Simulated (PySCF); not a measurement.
# Timings for C7H18BNO: WP04 and PBE0

C7H18BNO (SMILES CCOC1CC[BH2-][N+]1(C)C) has 28 atoms, and is taken here as neutral and with spin multiplicity 1. An NMR calculation at the PBE0/pcSseg-1 level (260 basis functions) needed 2.6 min in PySCF, on 1 thread of an Arm Neoverse N1. Every run below took under five minutes.

Neighbour distances include: C–O 1.39 to 1.41 Å, C–N 1.46 to 1.50 Å, C–C 1.51 to 1.54 Å, B–N 1.65 Å. NMR calculations, computed with PySCF 2.14.0 (with in-house routines). Settings: pcSseg-1 (260 functions); density fitting. Hardware for each run: 1 thread of an Arm Neoverse N1.

| Method | Mean C shielding (ppm) | Mean H shielding (ppm) | HOMO–LUMO gap (eV) | Wall time | Notes |
| --- | --- | --- | --- | --- | --- |
| PBE0 | 139.3 | 29.22 | 8.25 | 2.6 min | also field gradients and fields on a grid |
| WP04 | 125.5 | 29.61 | 7.90 | 1.9 min |  |

No cost ratio is given, since the runs differ in settings.

Times are wall-clock times, each measured once on a shared host, where other jobs can slow it. The results hold for the settings shown, and need not be converged.
